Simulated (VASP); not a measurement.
# Timings for YB: LDA, r²SCAN and more

The system is a crystal of composition YB. A run at the r²SCAN level (2 atoms, 12×12×12 k mesh) finished in 1.9 min in VASP, with 1 MPI rank on an Intel Xeon. Every run below took under five minutes.

Cell: 2 atoms, space group Fm-3m, edges of 3.794 Å, angles of 60°, 19.31 Å³ per atom. Single points, computed with VASP 6.6.1. Settings: a 12×12×12 k mesh.
- LDA+SOC (plane waves to 500 eV with PAW (B, Y_sv); noncollinear spin; also populations): 94 s with 1 MPI rank on an AMD EPYC (Zen 5); pressure −5.7 GPa
- PBEsol (plane waves to 500 eV with PAW (B, Y_sv); no spin polarisation; also fields on a grid): 23 s with 1 MPI rank on an Intel Xeon; no gap, pressure −3.5 GPa
- r²SCAN (plane waves to 550 eV with PAW (B, Y_sv); no spin polarisation; also fields on a grid): 1.9 min with 1 MPI rank on an Intel Xeon; no gap, pressure 0.0 GPa

No ratio to LDA+SOC is drawn for r²SCAN, since the runs differ in hardware and settings. The time of r²SCAN includes a first step with PBE, which took 23 s.

Each step of the r²SCAN run was launched with `mpirun -np 1 vasp_std > vasp.out`.

Each time is the wall time of a single run on a shared host, where other jobs can slow it. The results hold for the settings shown, and need not be converged.
